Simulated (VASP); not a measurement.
# What PBE and r²SCAN cost for Ir2S

The system is a crystal of composition Ir2S. A run at the r²SCAN level (3 atoms, 7×7×7 k mesh) finished in 80 s in VASP, with 1 MPI rank on an Intel Xeon (Emerald Rapids). Every run below took under five minutes.

Starting cell: 3 atoms, space group Fm-3m, edges of 3.985 Å, angles of 60°, 14.92 Å³ per atom. Relaxation of cell and atoms, run with VASP 6.6.1. Settings: plane waves to 500 eV with PAW (Ir, S); a 14×14×14 k mesh; no spin polarisation. PBE took 2.0 min with 1 MPI rank on an AMD EPYC (Zen 5). Result: relaxed volume 14.99 Å³/atom, no gap.

Another cell: 3 atoms, space group Fm-3m, edges of 4.209 Å, angles of 60°, 17.58 Å³ per atom. Single point with fields on a grid, computed with VASP 6.6.1. Settings: plane waves to 550 eV with PAW (Ir, S); a 7×7×7 k mesh; no spin polarisation. r²SCAN took 80 s with 1 MPI rank on an Intel Xeon (Emerald Rapids). Result: no gap, pressure −27.6 GPa.

The time of r²SCAN includes a first step with PBE, which took 17 s.

Each step of the r²SCAN run was launched with `mpirun -np 1 vasp_std > vasp.out`.

Each time is the wall time of a single run on a shared host, where other jobs can slow it. Results belong to these settings; their convergence is not shown here.
